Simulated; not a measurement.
# CH9GeNSi: results and run times by method

CH9GeNSi (SMILES [CH3][GeH]([NH2])[SiH3]) has 13 atoms, and is taken here as neutral and with spin multiplicity 1. A run at the CCSD(T)/def2-TZVPP level (278 basis functions) finished in 5.5 min, on 4 threads of an Arm Neoverse V1. Every run below took under ten minutes.

Neighbour distances include: Ge–Si 2.40 Å, Ge–N 1.85 Å, Ge–C 1.95 Å, Ge–H 1.54 Å. Single points, run with an electronic-structure code. Each one ran with 4 threads of an Arm Neoverse V1.

| Method | Basis | Energy (hartree) | Correlation energy (hartree) | HOMO–LUMO gap (eV) | Dipole (D) | Wall time | Notes |
| --- | --- | --- | --- | --- | --- | --- | --- |
| LDA | def2-TZVPP (278 functions) | −2459.62743 | – | 4.86 | – | 2.4 s |  |
| BLYP-D4 | def2-TZVPP (278 functions) | −2464.84855 | – | 4.89 | – | 3.4 s |  |
| B97M-V | def2-TZVPP (278 functions) | −2464.36482 | – | 5.45 | – | 14 s |  |
| r²SCAN-D4 | def2-TZVPP (278 functions) | −2464.74207 | – | 5.52 | 0.54 | 7.5 s | also forces |
| CAM-B3LYP-D4 | def2-TZVPP (278 functions) | −2464.91703 | – | 9.25 | – | 5.5 s |  |
| HSE06-D4 | def2-TZVPP (278 functions) | −2464.32703 | – | 6.23 | – | 5.5 s |  |
| PBE0-D4 | def2-TZVPP (278 functions) | −2464.33981 | – | 7.00 | – | 6.5 s |  |
| PBE-QIDH | def2-TZVPP (278 functions) | −2463.90930 | – | – | – | 9.0 s | 16 frozen orbitals |
| MP2 | def2-TZVP (201 functions) | −2462.68202 | −0.76180 | – | – | 6.5 s | 16 frozen orbitals; also forces |
| RPA@PBE | def2-TZVPP (278 functions) | −2463.19930 | −1.34050 | – | – | 8.0 s | 16 frozen orbitals |
| CCSD(T) | def2-TZVPP (278 functions) | −2462.79417 | −0.87031 | – | – | 5.5 min | 16 frozen orbitals |

On like hardware and at like settings, PBE-QIDH/def2-TZVPP took about 3.7 times as long as LDA/def2-TZVPP, RPA@PBE/def2-TZVPP about 3.3 times and CCSD(T)/def2-TZVPP about 140 times. No ratio to LDA/def2-TZVPP is drawn for r²SCAN-D4/def2-TZVPP or MP2/def2-TZVP, since the runs differ in settings.

The CCSD(T)/def2-TZVPP run was launched with `dft run in.yaml --threads 4 --pin off --events-out ev --progress --plain --max-ram 10444MiB`.

Each time is the wall time of a single run on a shared host, where other jobs can slow it. The program was a development build of December 2026, and later builds may differ in speed. Unless noted, its times include a search for a lower state from other starts. Results belong to these settings; their convergence is not shown here.
